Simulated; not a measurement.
# Timings for CF3NSn: LDA, CCSD(T) and more

CF3NSn (SMILES N#[C][Sn]([F])([F])[F]) has 6 atoms, and is taken here as neutral and with spin multiplicity 1. A run at the CCSD(T)/def2-QZVPP level (367 basis functions) finished in 19 s, on one NVIDIA H100 GPU and 2 threads of an AMD EPYC 7R13 (Zen 3).

Neighbour distances: Sn–F 1.88 Å, Sn–C 2.07 Å, C–N 1.15 Å. Single points, computed with an electronic-structure code. Settings: core potential.

| Method | Basis | Energy (hartree) | Correlation energy (hartree) | HOMO–LUMO gap (eV) | Dipole (D) | Wall time | Hardware | Notes |
| --- | --- | --- | --- | --- | --- | --- | --- | --- |
| LDA | def2-TZVPP (205 functions) | −603.90410 | – | 5.28 | – | 0.95 s | 4 threads, Arm Neoverse V1 |  |
| revPBE-D4 | def2-TZVPP (205 functions) | −606.85790 | – | 5.60 | – | 1.7 s | 4 threads, Arm Neoverse V1 |  |
| B97M-V | def2-TZVPP (205 functions) | −606.81585 | – | 6.29 | – | 6.0 s | 4 threads, Arm Neoverse V1 |  |
| r²SCAN-D4 | def2-TZVPP (205 functions) | −606.83748 | – | 6.23 | 0.39 | 3.7 s | 4 threads, Arm Neoverse V1 | also forces |
| HSE06-D4 | def2-TZVPP (205 functions) | −606.51982 | – | 7.45 | – | 2.7 s | 4 threads, Arm Neoverse V1 |  |
| LC-ωPBE | def2-TZVPP (205 functions) | −606.72929 | – | 13.67 | – | 2.1 s | 4 threads, Arm Neoverse V1 |  |
| PBE0-D4 | def2-TZVPP (205 functions) | −606.53786 | – | 8.25 | – | 2.5 s | 4 threads, Arm Neoverse V1 |  |
| B2PLYP | def2-TZVPP (205 functions) | −606.50217 | – | – | – | 4.8 s | 4 threads, Arm Neoverse V1 | 9 frozen orbitals |
| MP2 | def2-QZVPP (367 functions) | −605.95716 | −1.70069 | – | – | 13 s | 4 threads, Arm Neoverse V1 | 9 frozen orbitals |
| RPA@PBE | def2-TZVPP (205 functions) | −606.17579 | −2.03345 | – | – | 4.8 s | 4 threads, Arm Neoverse V1 | 9 frozen orbitals |
| CCSD(T) | def2-TZVPP (205 functions) | −605.66267 | −1.42895 | – | – | 2.8 min | 4 threads, Arm Neoverse V1 | 9 frozen orbitals |
| CCSD(T) | def2-QZVPP (367 functions) | −605.97075 | −1.71428 | – | – | 19 s | 1 × NVIDIA H100 + 2 threads, AMD EPYC 7R13 (Zen 3) | 9 frozen orbitals |

At the same numerical settings on the same kind of machine, B2PLYP/def2-TZVPP took about 2.8 times as long as revPBE-D4/def2-TZVPP, RPA@PBE/def2-TZVPP about 2.8 times and CCSD(T)/def2-TZVPP about 98 times. No ratio to revPBE-D4/def2-TZVPP is drawn for r²SCAN-D4/def2-TZVPP, MP2/def2-QZVPP or CCSD(T)/def2-QZVPP, since the runs differ in hardware or settings. MP2/def2-QZVPP gives 99 % of the correlation energy of CCSD(T)/def2-QZVPP.

The CCSD(T)/def2-QZVPP run was launched with `dft run in.yaml --threads 2 --pin off --events-out ev --progress --plain --max-ram 32768MiB --backend cuda --devices 0, --max-vram 18GiB`.

Each time is the wall time of a single run on a shared host, where other jobs can slow it. Other jobs may have used the GPU too. The program was a development build of December 2026, and later builds may differ in speed. Unless noted, its times include a search for a lower state from other starts. The results hold for the settings shown, and need not be converged.
